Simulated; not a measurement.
CH7BFGeN: results and run times by method

CH7BFGeN (SMILES NB(F)[CH2][GeH3]) has 12 atoms, and is taken here as neutral and with spin multiplicity 1. A run at the CCSD(T)/def2-TZVPP level (270 basis functions) needed 7.0 min, on 4 threads of an Arm Neoverse V1. Every run below took under ten minutes.

Neighbour distances include: Ge–C 1.97 Å, B–F 1.35 Å, B–N 1.40 Å, B–C 1.56 Å. Single points, computed with an electronic-structure code. Each run used 4 threads of an Arm Neoverse V1.

Method     Basis                       Energy (hartree)  Correlation energy (hartree)  HOMO–LUMO gap (eV)  Dipole (D)  Wall time  Notes
PBE-D4     def2-TZVPP (270 functions)  −2298.39938       –                             6.50                2.24        3.2 s      also forces
r²SCAN-D4  def2-TZVPP (270 functions)  −2298.85582       –                             7.24                2.24        6.0 s      also forces
PBE0-D4    def2-TZVPP (270 functions)  −2298.47527       –                             8.65                –           4.7 s
ωB97M-V    def2-TZVPP (270 functions)  −2298.77212       –                             12.30               2.22        18 s       also forces
ωB97X-V    def2-TZVPP (270 functions)  −2298.71961       –                             12.85               –           12 s
B2PLYP     def2-TZVPP (270 functions)  −2298.44662       –                             –                   –           9.0 s      13 frozen orbitals
MP2        def2-QZVPP (527 functions)  −2297.47042       −1.31920                      –                   –           54 s       13 frozen orbitals
CCSD(T)    def2-TZVPP (270 functions)  −2297.16872       −1.06965                      –                   –           7.0 min    13 frozen orbitals

With matching settings and hardware, r²SCAN-D4/def2-TZVPP took about 1.9 times as long as PBE-D4/def2-TZVPP, and ωB97M-V/def2-TZVPP about 5.5 times. No ratio to PBE-D4/def2-TZVPP is drawn for the other higher levels, since the runs differ in settings.

The CCSD(T)/def2-TZVPP run was launched with:
    dft run in.yaml --threads 4 --pin off --events-out ev --progress --plain --max-ram 10444MiB

Each time is the wall time of a single run on a host shared with other jobs, which makes it rough. The program was a development build of December 2026, and later builds may differ in speed. Unless noted, its times include a search for a lower state from other starts. Results belong to these settings; their convergence is not shown here.
